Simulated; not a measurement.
How long does r²SCAN take for C7H4ClN?

C7H4ClN (SMILES C#Cc1ccncc1Cl) has 13 atoms, and is taken here as neutral and with spin multiplicity 1. A run at the r²SCAN-D4/def2-SVP level (150 basis functions) needed 2.7 s, on 2 threads of an Intel Xeon Platinum 8375C (Ice Lake). Every run below took under ten seconds.

Neighbour distances: C–Cl 1.73 Å, C–N 1.32 Å, C–C 1.20 to 1.41 Å, C–H 1.05 to 1.08 Å. Single points, computed with an electronic-structure code. Each one ran with 2 threads of an Intel Xeon Platinum 8375C (Ice Lake).

Method     Basis                     Energy (hartree)  HOMO–LUMO gap (eV)  Wall time  Notes
r²SCAN-D4  def2-SVP (150 functions)  −783.42818        3.96                2.7 s      no search from other starts
HF         STO-3G (53 functions)     −772.35983        –                   0.48 s

No cost ratio is given, since the runs differ in settings.

The r²SCAN-D4/def2-SVP run was launched with:
    dft run input.yaml --threads 2 --pin off --max-ram 5220MiB --events-out events.jsonl --progress --plain --runs-dir runs

Each time is the wall time of a single run on a host shared with other jobs, which makes it rough. The program was a development build of December 2026, and later builds may differ in speed. Unless noted, its times include a search for a lower state from other starts. Results belong to these settings; their convergence is not shown here.
